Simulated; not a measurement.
# What PBE and CCSD(T) cost for CH2F3In

CH2F3In has 7 atoms, and is taken here as neutral and with spin multiplicity 1. A run at the CCSD(T)/def2-TZVPP level (202 basis functions) finished in 90 s, on 4 threads of an Arm Neoverse V2, building on an earlier run. Every run below took under five minutes.

Neighbour distances: In–C 2.23 Å, C–F 1.34 to 1.35 Å, In–H 1.72 Å. Single points, run with an electronic-structure code. Settings: core potential. Hardware for each run: 4 threads of an Arm Neoverse V2.

| Method | Basis | Energy (hartree) | Correlation energy (hartree) | HOMO–LUMO gap (eV) | Wall time | Notes |
| --- | --- | --- | --- | --- | --- | --- |
| PBE-D4 | def2-TZVP (186 functions) | −528.76576 | – | 3.74 | 1.1 s | no search from other starts; started from an earlier run |
| revPBE-D4 | def2-TZVP (186 functions) | −529.03896 | – | 3.79 | 1.1 s | no search from other starts; started from an earlier run |
| r²SCAN-D4 | def2-TZVP (186 functions) | −529.01722 | – | 4.29 | 2.2 s | no search from other starts; started from an earlier run |
| B3LYP-D4 | def2-TZVP (186 functions) | −529.16364 | – | 5.33 | 1.6 s | no search from other starts; started from an earlier run |
| HSE06-D4 | def2-TZVP (186 functions) | −528.74650 | – | 5.06 | 1.7 s | no search from other starts; started from an earlier run |
| ωB97M-V | def2-TZVP (186 functions) | −528.95083 | – | 9.57 | 4.8 s | no search from other starts; started from an earlier run |
| PBE0-DH | def2-SVP (92 functions) | −528.19640 | – | – | 2.5 s | 8 frozen orbitals; also forces |
| MP2 | def2-TZVP (186 functions) | −527.85505 | −1.18447 | – | 1.6 s | 8 frozen orbitals; no search from other starts; started from an earlier run |
| RPA@PBE | def2-TZVP (186 functions) | −528.36137 | −1.76979 | – | 2.9 s | 8 frozen orbitals; no search from other starts; started from an earlier run |
| CCSD(T) | def2-TZVPP (202 functions) | −527.90900 | −1.23817 | – | 90 s | 8 frozen orbitals; no search from other starts; started from an earlier run |

No ratio to PBE-D4/def2-TZVP is drawn for the higher levels, because of different settings or a start from an earlier run.

The CCSD(T)/def2-TZVPP run was launched with `dft run in.yaml --threads 4 --pin off --events-out ev --progress --plain --max-ram 3916MiB`.

Times are wall-clock times, each measured once on a host shared with other jobs, which makes it rough. The program was a development build of December 2026, and later builds may differ in speed. Unless noted, its times include a search for a lower state from other starts. Results belong to these settings; their convergence is not shown here.
